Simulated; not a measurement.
# C4H8OS: results and run times by method

C4H8OS (SMILES CCC(S)C=O) has 14 atoms, and is taken here as neutral and with spin multiplicity 1. A run at the CCSD(T)/def2-SVP level (128 basis functions) took 17 s, on 2 threads of an Intel Xeon Platinum 8488C (Sapphire Rapids).

Neighbour distances include: C–S 1.84 Å, C–O 1.20 Å, C–C 1.52 to 1.55 Å, S–H 1.36 Å. Single points, run with an electronic-structure code. Hardware for each run: 2 threads of an Intel Xeon Platinum 8488C (Sapphire Rapids).

| Method | Basis | Energy (hartree) | Correlation energy (hartree) | Wall time | Notes |
| --- | --- | --- | --- | --- | --- |
| MP2 | def2-TZVPP (309 functions) | −629.70092 | −1.08968 | 9.6 s | 10 frozen orbitals |
| CCSD(T) | def2-SVP (128 functions) | −629.17864 | −0.96797 | 17 s | 10 frozen orbitals |

No ratio is drawn from the two times, since the runs differ in settings.

Another geometry was used too. Neighbour distances include: C–S 1.83 Å, C–O 1.20 Å, C–C 1.50 to 1.54 Å, S–H 1.33 Å. Single point, run with an electronic-structure code. Settings: def2-SVP (128 functions); no search from other starts. r²SCAN-D4 took 1.9 s on 2 threads of an Intel Xeon Platinum 8488C (Sapphire Rapids). Result: energy −630.18547 hartree, HOMO–LUMO gap 3.81 eV.

The CCSD(T)/def2-SVP run was launched with `dft run input.yaml --threads 2 --pin off --max-ram 5220MiB --events-out events.jsonl --progress --plain --runs-dir runs`.

Times are wall-clock times, each measured once on a host shared with other jobs, which makes it rough. The program was a development build of December 2026, and later builds may differ in speed. Unless noted, its times include a search for a lower state from other starts. Results belong to these settings; their convergence is not shown here.
